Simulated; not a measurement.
# Timings for CH3GaInN: PBE0, CCSD(T) and more

CH3GaInN has 7 atoms, and is taken here as neutral and with spin multiplicity 1. A run at the CCSD(T)/def2-SVP level (101 basis functions) finished in 19 s, on 1 thread of an Arm Neoverse V2.

Neighbour distances include: In–N 2.36 Å, Ga–N 2.11 Å, C–N 1.26 Å, In–H 2.14 Å. Single points, computed with an electronic-structure code. Settings: core potential. Each one ran with 1 thread of an Arm Neoverse V2.

| Method | Basis | Energy (hartree) | Correlation energy (hartree) | HOMO–LUMO gap (eV) | Dipole (D) | Wall time | Notes |
| --- | --- | --- | --- | --- | --- | --- | --- |
| PBE0 | def2-TZVPD (211 functions) | −2209.31795 | – | 3.38 | 2.17 | 14 s | also forces |
| MP2 | def2-TZVPP (202 functions) | −2207.40784 | −0.85212 | – | – | 13 s | 15 frozen orbitals |
| CCSD(T) | def2-SVP (101 functions) | −2206.81800 | −0.62262 | – | – | 19 s | 15 frozen orbitals |

No ratio to PBE0/def2-TZVPD is drawn for MP2/def2-TZVPP or CCSD(T)/def2-SVP, since the runs differ in settings.

The CCSD(T)/def2-SVP run was launched with `dft run input.yaml --threads 1 --pin off --max-ram 2610MiB --events-out events.jsonl --progress --plain --runs-dir runs`.

Times are wall-clock times, each measured once on a shared host, where other jobs can slow it. The program was a development build of December 2026, and later builds may differ in speed. Unless noted, its times include a search for a lower state from other starts. Results belong to these settings; their convergence is not shown here.
